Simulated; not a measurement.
# Timings for CHF2SSi: HF and r²SCAN

CHF2SSi (SMILES FC=[Si](F)[S-]) has 6 atoms, and is taken here with a charge of −1 and with spin multiplicity 1. A run at the r²SCAN-D4/def2-SVPD level (125 basis functions) finished in 2.5 s, on 2 threads of an Arm Neoverse V2.

Neighbour distances include: Si–S 2.02 Å, Si–F 1.64 Å, Si–C 1.78 Å, C–F 1.41 Å. Single points, run with an electronic-structure code. Each one ran with 2 threads of an Arm Neoverse V2.
- r²SCAN-D4 (def2-SVPD, 125 functions; no search from other starts): 2.5 s; energy −925.64979 hartree, HOMO–LUMO gap 3.20 eV
- HF (STO-3G, 34 functions): 0.14 s; energy −912.63593 hartree

No cost ratio is given, since the runs differ in settings.

The r²SCAN-D4/def2-SVPD run was launched with `dft run input.yaml --threads 2 --pin off --max-ram 4350MiB --events-out events.jsonl --progress --plain --runs-dir runs`.

Times are wall-clock times, each measured once on a shared host, where other jobs can slow it. The times of the program are those of a development build of December 2026. Unless noted, its times include a search for a lower state from other starts. The results hold for the settings shown, and need not be converged.
